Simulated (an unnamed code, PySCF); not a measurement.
The cost of calculations on C4H9N3Si

C4H9N3Si (SMILES Cc1nn(C)nc1[SiH3]) has 17 atoms, and is taken here as neutral and with spin multiplicity 1. An NMR calculation at the PBE0/pcseg-1 level (161 basis functions) needed 14 s in PySCF, on 1 thread of an Intel Xeon 6975P-C (Granite Rapids).

Neighbour distances include: Si–C 1.87 Å, N–N 1.31 to 1.32 Å, C–N 1.33 to 1.43 Å, C–C 1.41 to 1.48 Å. NMR calculations, computed with PySCF 2.14.0 (with in-house routines). Settings: density fitting. Hardware for each run: 1 thread of an Intel Xeon 6975P-C (Granite Rapids).

Method  Basis                     Mean C shielding (ppm)  Mean H shielding (ppm)  HOMO–LUMO gap (eV)  Wall time  Notes
KT3     pcSseg-1 (188 functions)  103.4                   28.08                   5.22                28 s       also field gradients
PBE0    pcseg-1 (161 functions)   107.8                   27.98                   7.15                14 s       continuum solvent, acetone

No cost ratio is given, since the runs differ in settings.

Neighbour distances include: Si–C 1.87 Å, N–N 1.31 to 1.32 Å, C–N 1.33 to 1.43 Å, C–C 1.41 to 1.48 Å. Single point, computed with the unnamed code. Settings: def2-SVP (161 functions); no search from other starts. r²SCAN-D4 result: energy −611.02614 hartree.

The r²SCAN-D4/def2-SVP run was launched with:
    dft run input.yaml --threads 4 --pin off --max-ram 7830MiB --events-out events.jsonl --progress --plain --runs-dir runs

Times are wall-clock times, each measured once on a shared host, where other jobs can slow it. The unnamed code was a development build of December 2026. The results hold for the settings shown, and need not be converged.
